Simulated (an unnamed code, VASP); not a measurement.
# SiAsP3 at 2 levels of theory: results, times and hardware

The system is a crystal of composition SiAsP3. A relaxation of cell and atoms at the r²SCAN+rVV10 level (10 atoms, 6×6×4 k mesh) took 53 min in VASP, with 1 MPI rank on an AMD EPYC (Zen 5).

Starting cell: 10 atoms, space group P6_3/mmc, edges of 5.532, 5.532 and 6.801 Å, angles of 90°, 90° and 120°, 18.03 Å³ per atom. Relaxation of cell and atoms, computed with VASP 6.6.1. Settings: plane waves to 550 eV with PAW (As, P, Si); a 6×6×4 k mesh; no spin polarisation. r²SCAN+rVV10 took 53 min with 1 MPI rank on an AMD EPYC (Zen 5). Result: relaxed volume 18.56 Å³/atom, no gap.

The time of r²SCAN+rVV10 includes a first relaxation with PBE, which took 9.2 min.

Starting cell: 10 atoms, space group P6_3/mmc, edges of 6.939, 6.939 and 6.182 Å, angles of 90°, 90° and 120°, 25.78 Å³ per atom. Relaxation of cell and atoms, run with the unnamed code. Further output: fields on a grid. Settings: plane waves to 420 eV with PAW; a 6×6×6 k mesh; no spin polarisation; PBEsol. Result: relaxed volume 18.03 Å³/atom, no gap.

Each step of the r²SCAN+rVV10 run was launched with `mpirun -np 1 vasp_std > vasp.out`.

Times are wall-clock times, each measured once on a shared host, where other jobs can slow it. The unnamed code was a development build of December 2026. The results hold for the settings shown, and need not be converged.
